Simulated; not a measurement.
# C42H30O14S7: results and run times by method

C42H30O14S7 has 93 atoms, and is taken here with a charge of +1 and with spin multiplicity 2. A run at the PBE0-D4/def2-SVP level (1060 basis functions) needed 18 s, on one NVIDIA H100 GPU and 10 threads of an AMD EPYC 7R13 (Zen 3). Every run below took under a minute.

Neighbour distances: C–S 1.73 to 1.75 Å, C–O 1.36 to 1.43 Å, C–C 1.38 to 1.52 Å, C–H 1.09 to 1.11 Å. Single points, computed with an electronic-structure code. Settings: def2-SVP (1060 functions); unrestricted; no search from other starts; density fitting. Each run used one NVIDIA H100 GPU and 10 threads of an AMD EPYC 7R13 (Zen 3).

| Method | Energy (hartree) | Wall time | Notes |
| --- | --- | --- | --- |
| PBE-D4 | −5451.78943 | 8.0 s | started from an earlier run |
| PBE0-D4 | −5452.05940 | 18 s |  |

No cost ratio is given, since the runs differ in settings.

The PBE0-D4 run was launched with `dft run in.yaml --threads 10 --pin off --events-out ev --progress --plain --max-ram 110592MiB --backend cuda --devices 0, --max-vram 75GiB`.

Each time is the wall time of a single run on a shared host, where other jobs can slow it. The program was a development build of December 2026, and later builds may differ in speed. Results belong to these settings; their convergence is not shown here.
